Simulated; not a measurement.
# Li8Nb8CO24 at 3 levels of theory: results, times and hardware

The system is a supercell of composition Li8Nb8CO24. A run at the HSE06 level (41 atoms, 1×1×1 shifted k mesh) took 40 s, on 8 threads of an Arm Neoverse V1. Every run below took under a minute.

Cell: 41 atoms, edges of 5.550, 11.101 and 11.101 Å, angles of 55.7°, 10.63 Å³ per atom. Single points with forces, computed with an electronic-structure code. Settings: no spin polarisation. Each run used 8 threads of an Arm Neoverse V1.

| Method | Basis | k mesh | Gap (eV) | Largest force (eV/Å) | Wall time |
| --- | --- | --- | --- | --- | --- |
| PBE | PAW (an earlier set), 420 eV | 2×2×2 shifted | 1.33 | 0.064 | 7.6 s |
| r²SCAN | PAW (an earlier set), 500 eV | 1×1×1 shifted | 1.54 | 0.282 | 6.1 s |
| HSE06 | PAW (an earlier set), 420 eV | 1×1×1 shifted | 2.47 | 0.790 | 40 s |

No ratio to PBE is drawn for r²SCAN or HSE06, since the runs differ in settings. At one k point in this cell, the results of HSE06 may be off.

The HSE06 run was launched with `dft run input.yaml --threads 8 --pin off --max-ram 18841MiB --backend cpu --events-out ev --progress --plain --runs-dir out`.

Each time is the wall time of a single run on a shared host, where other jobs can slow it. The program was a development build of December 2026, and later builds may differ in speed. Gaps lie between the cell's highest filled and lowest empty level on the k mesh. The 1×1×1 and 2×2×2 meshes are coarse, and a denser one would cost more. Results belong to these settings; their convergence is not shown here.
